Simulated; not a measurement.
# The cost of calculations on CH5ClMoN2O

CH5ClMoN2O has 11 atoms, and is taken here as neutral and with spin multiplicity 3, which need not be its ground state. A run at the PBE0/def2-SVPD level (184 basis functions) took 43 s, on 2 threads of an Arm Neoverse V2. Every run below took under a minute.

Neighbour distances include: Mo–Cl 2.30 Å, Mo–O 1.86 Å, Mo–N 1.72 Å, C–O 1.39 Å. Single point, computed with an electronic-structure code. Settings: def2-SVPD (184 functions); unrestricted; core potential. PBE0 took 43 s on 2 threads of an Arm Neoverse V2. Result: energy −753.50100 hartree.

Another geometry was used too. Neighbour distances include: Mo–Cl 2.31 Å, Mo–O 1.87 Å, Mo–N 1.73 Å, C–O 1.40 Å. Single point, run with an electronic-structure code. Settings: def2-SVP (130 functions); unrestricted; no search from other starts; core potential. r²SCAN-D4 took 9.9 s on 2 threads of an Arm Neoverse V2. Result: energy −753.80440 hartree.

The PBE0/def2-SVPD run was launched with `dft run input.yaml --threads 2 --pin off --max-ram 6090MiB --events-out events.jsonl --progress --plain --runs-dir runs`.

Each time is the wall time of a single run on a host shared with other jobs, which makes it rough. The program was a development build of December 2026, and later builds may differ in speed. Unless noted, its times include a search for a lower state from other starts. The results hold for the settings shown, and need not be converged.
